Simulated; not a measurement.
# The cost of calculations on SnBi2O5

The system is a crystal of composition SnBi2O5. A run at the r²SCAN level (8 atoms, 4×6×6 k mesh) finished in 83 s, on 1 thread of an Arm Neoverse V2. Every run below took under five minutes.

Starting cell: 8 atoms, space group Amm2, edges of 7.589, 4.897 and 4.897 Å, angles of 73.7°, 90° and 90°, 21.84 Å³ per atom. Relaxation of cell and atoms, run with an electronic-structure code. Settings: plane waves to 420 eV with PAW; a 2×4×4 k mesh; no spin polarisation. PBE took 2.5 min on 1 thread of an Arm Neoverse V2. Result: relaxed volume 27.01 Å³/atom, gap 2.00 eV.

Another cell: 8 atoms, space group Amm2, edges of 9.092, 5.323 and 5.323 Å, angles of 66.7°, 90° and 90°, 29.59 Å³ per atom. Single point with forces and stress, computed with an electronic-structure code. Settings: plane waves to 500 eV with PAW; a 4×6×6 k mesh; no spin polarisation. r²SCAN took 83 s on 1 thread of an Arm Neoverse V2. Result: gap 2.61 eV, pressure −2.4 GPa, largest force 0.514 eV/Å.

The forces show that the atoms are well away from equilibrium.

The r²SCAN run was launched with `dft run input.yaml --threads 1 --pin off --max-ram 2560MiB --backend cpu --events-out ev --progress --plain --runs-dir out`.

Times are wall-clock times, each measured once on a host shared with other jobs, which makes it rough. The times of the program are those of a development build of December 2026. Gaps are read on the k mesh, which can miss the band edges. The results hold for the settings shown, and need not be converged.
